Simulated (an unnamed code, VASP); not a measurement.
# Cs7Sn8Br24: PBEsol and HSE06

The system is a supercell of composition Cs7Sn8Br24 with a charge of −1 per cell. A run at the HSE06 level (39 atoms, 1×1×1 shifted k mesh) took 12 s in the unnamed code, on one NVIDIA GB200 GPU and 8 threads of an Arm Neoverse V2.

Cell: 39 atoms, edges of 11.500 Å, angles of 90°, 39.00 Å³ per atom. Single point with forces, populations and analysis of states, computed with the unnamed code. Settings: plane waves to 420 eV with PAW; a 1×1×1 shifted k mesh; no spin polarisation; symmetry off. HSE06 took 12 s on one NVIDIA GB200 GPU and 8 threads of an Arm Neoverse V2. Result: gap 2.94 eV, largest force 0.030 eV/Å.

The cell is the same as above. Single point with forces and stress, computed with VASP 6.6.1. Settings: plane waves to 520 eV with PAW (Br, Cs_sv, Sn_d); a 1×1×1 shifted k mesh; no spin polarisation; symmetry off. PBEsol result: largest force 0.026 eV/Å.

The HSE06 run was launched with `dft run in.yaml --threads 8 --pin off --max-ram 118750MiB --runs-dir r --events-out ev --progress --plain --backend cuda --devices 0, --max-vram 170GiB`.

Times are wall-clock times, each measured once on a host shared with other jobs, which makes it rough. Other jobs may have used the GPU too. The unnamed code was a development build of December 2026, and later builds may differ in speed. Gaps lie between the cell's highest filled and lowest empty level on the k mesh. Results belong to these settings; their convergence is not shown here.
